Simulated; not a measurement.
# Ti6GeSi16 at 3 levels of theory: results, times and hardware

The system is a supercell of composition Ti6GeSi16. A run at the r²SCAN level (23 atoms, 5×3×3 k mesh) needed 90 s, on 4 threads of an Intel Xeon Platinum 8259CL (Cascade Lake). Every run below took under five minutes.

Cell: 23 atoms, edges of 5.950, 9.814 and 9.568 Å, angles of 75.7°, 53.1° and 51.2°, 14.80 Å³ per atom. Single points with forces, computed with an electronic-structure code. Settings: a 5×3×3 k mesh; no spin polarisation. Each run used 4 threads of an Intel Xeon Platinum 8259CL (Cascade Lake).
- LDA (plane waves to 420 eV with PAW (an earlier set)): 29 s; no gap, largest force 0.195 eV/Å
- PBEsol (plane waves to 420 eV with PAW (an earlier set)): 30 s; no gap, largest force 0.086 eV/Å
- r²SCAN (plane waves to 500 eV with PAW (an earlier set)): 90 s; no gap, largest force 0.153 eV/Å

No ratio to LDA is drawn for r²SCAN, since the runs differ in settings.

The r²SCAN run was launched with `dft run input.yaml --threads 4 --pin off --max-ram 9420MiB --backend cpu --events-out ev --progress --plain --runs-dir out`.

Each time is the wall time of a single run on a shared host, where other jobs can slow it. The times of the program are those of a development build of December 2026. Results belong to these settings; their convergence is not shown here.
